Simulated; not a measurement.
# Ga2Si126: results and run times by method

The system is a supercell of composition Ga2Si126 with a charge of −2 per cell. A run at the HSE06 level (128 atoms, 1×1×1 shifted k mesh) took 35 s, on one NVIDIA H100 GPU and 4 threads of an AMD EPYC 7R13 (Zen 3), building on an earlier run.

Cell: 128 atoms, edges of 15.471 Å, angles of 60°, 20.46 Å³ per atom. Single points with forces, computed with an electronic-structure code. Settings: no spin polarisation. Each one ran with one NVIDIA H100 GPU and 4 threads of an AMD EPYC 7R13 (Zen 3).

| Method | Basis | k mesh | Gap (eV) | Largest force (eV/Å) | Wall time | Notes |
| --- | --- | --- | --- | --- | --- | --- |
| PBE | PAW (an earlier set), 420 eV | 2×2×2 shifted | 0.53 | 0.041 | 25 s | started from an earlier run; also populations and analysis of states |
| r²SCAN | PAW (an earlier set), 500 eV | 2×2×2 shifted | 0.69 | 0.085 | 21 s |  |
| HSE06 | PAW (an earlier set), 420 eV | 1×1×1 shifted | 1.10 | 0.039 | 35 s | started from an earlier run; also populations and analysis of states |

No ratio to PBE is drawn for r²SCAN or HSE06, since the runs differ in settings.

Times are wall-clock times, each measured once on a host shared with other jobs, which makes it rough. Other jobs may have used the GPU too. The times of the program are those of a development build of December 2026. Gaps lie between the cell's highest filled and lowest empty level on the k mesh. The results hold for the settings shown, and need not be converged.
